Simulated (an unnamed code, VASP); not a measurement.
# GeTe at 9 levels of theory: results, times and hardware

The system is a crystal of composition GeTe. A run at the G₀W₀@PBE level (2 atoms, 4×4×4 k mesh) finished in 22 s in the unnamed code, on one NVIDIA H100 GPU and 2 threads of an AMD EPYC 7R13 (Zen 3).

Cell: 2 atoms, space group Fm-3m, edges of 4.212 Å, angles of 60°, 26.41 Å³ per atom. Single points, computed with the unnamed code. Settings: no spin polarisation.

| Method | Basis | k mesh | Gap (eV) | Pressure (GPa) | Wall time | Hardware | Notes |
| --- | --- | --- | --- | --- | --- | --- | --- |
| PBE | PAW, 420 eV | 8×8×8 | 0.28 | 1.6 | 1.5 s | 2 threads, AMD EPYC 7R13 (Zen 3) | also forces, stress and bands on a path |
| r²SCAN | PAW, 500 eV | 8×8×8 | 0.15 | 0.6 | 2.6 s | 2 threads, AMD EPYC 7R13 (Zen 3) | also forces, stress and bands on a path |
| HSE06 | PAW, 420 eV | 6×6×6 | 0.45 | 0.5 | 63 s | 1 × NVIDIA H100 + 2 threads, AMD EPYC 7R13 (Zen 3) | also forces, stress and bands on a path |
| PBE0 | PAW, 420 eV | 6×6×6 | 0.95 | 0.6 | 68 s | 1 × NVIDIA H100 + 2 threads, AMD EPYC 7R13 (Zen 3) | also forces, stress and bands on a path |
| G₀W₀@HSE06 | PAW, 420 eV | 4×4×4 | 0.35 | – | 11 s | 1 × NVIDIA H100 + 2 threads, AMD EPYC 7R13 (Zen 3) | 198 empty bands; screening to 140 eV; contour deformation |
| G₀W₀@LDA | PAW, 420 eV | 4×4×4 | 0.35 | – | 3.2 s | 1 × NVIDIA H100 + 2 threads, AMD EPYC 7R13 (Zen 3) | 198 empty bands; screening to 140 eV; contour deformation |
| G₀W₀@PBE | PAW, 420 eV | 4×4×4 | 0.36 | – | 22 s | 1 × NVIDIA H100 + 2 threads, AMD EPYC 7R13 (Zen 3) | 391 empty bands; screening to 220 eV; contour deformation |

No ratio to PBE is drawn for the higher levels, since the runs differ in hardware or settings. The 0.35 eV of G₀W₀@HSE06 is a quasiparticle gap; its starting point has 0.47 eV.

Starting cell: 2 atoms, space group Fm-3m, edges of 4.198 Å, angles of 60°, 26.15 Å³ per atom. Relaxations of cell and atoms, computed with VASP 6.6.1. Settings: a 6×6×6 k mesh; no spin polarisation. Hardware for each run: 1 MPI rank on an Intel Xeon Platinum 8259CL (Cascade Lake).

| Method | Basis | Relaxed volume (Å³/atom) | Gap (eV) |
| --- | --- | --- | --- |
| PBE-D4 | PAW (Ge_d, Te), 500 eV | 26.14 | 0.23 |
| r²SCAN+rVV10 | PAW (Ge_d, Te), 550 eV | 26.46 | 0.15 |

r²SCAN+rVV10 includes a first relaxation with PBE.

Each step of the r²SCAN+rVV10 run was launched with `mpirun -np 1 vasp_std > vasp.out`.

Each time is the wall time of a single run on a host shared with other jobs, which makes it rough. Other jobs may have used the GPU too. The unnamed code was a development build of December 2026, and later builds may differ in speed. Gaps are read on the k mesh, which can miss the band edges. Results belong to these settings; their convergence is not shown here.
